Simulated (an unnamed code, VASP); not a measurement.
# Be2Zn4Te2Se4 at 3 levels of theory: results, times and hardware

The system is an interface cell of composition Be2Zn4Te2Se4. A run at the HSE06 level (12 atoms, 4×4×1 k mesh) finished in the unnamed code.

Cell: 12 atoms, edges of 3.963, 3.963 and 16.939 Å, angles of 90°. Single points with forces, populations and analysis of states, computed with the unnamed code. Settings: a 4×4×1 k mesh; no spin polarisation. Hardware for each run: one NVIDIA GB300 GPU and 8 threads of an Arm Neoverse V2.
- r²SCAN (plane waves to 500 eV with PAW): gap 1.98 eV, largest force 0.035 eV/Å
- HSE06 (plane waves to 420 eV with PAW): gap 2.43 eV, largest force 0.167 eV/Å

The cell is the same as above. Single points with forces and stress, computed with VASP 6.6.1. Settings: no spin polarisation.
- PBEsol (plane waves to 520 eV with PAW (Be, Se, Te, Zn); 6×6×1 mesh; also fields on a grid): 5.8 min with 1 MPI rank on a virtual AMD Turin; gap 1.38 eV, largest force 0.011 eV/Å
- r²SCAN (plane waves to 580 eV with PAW (Be, Se, Te, Zn); 4×4×1 mesh): 19 min with 1 MPI rank on a virtual AMD Turin; gap 1.98 eV, largest force 0.034 eV/Å
- HSE06 (plane waves to 520 eV with PAW (Be, Se, Te, Zn); 4×4×1 mesh; PRECFOCK = Fast): 80 min with 1 MPI rank on an Intel Xeon; gap 2.41 eV, largest force 0.165 eV/Å

No ratio to PBEsol is drawn for r²SCAN or HSE06, since the runs differ in hardware or settings. The times of r²SCAN and HSE06 include a first step with PBE, which took 5.0 min and 2.8 min. A busy host probably lengthened the runs of PBEsol and r²SCAN.

Each step of the HSE06 (VASP) run was launched with `mpirun -np 1 vasp_std > vasp.out`.

Each time is the wall time of a single run on a host shared with other jobs, which makes it rough. Gaps lie between the cell's highest filled and lowest empty level on the k mesh. The results hold for the settings shown, and need not be converged.
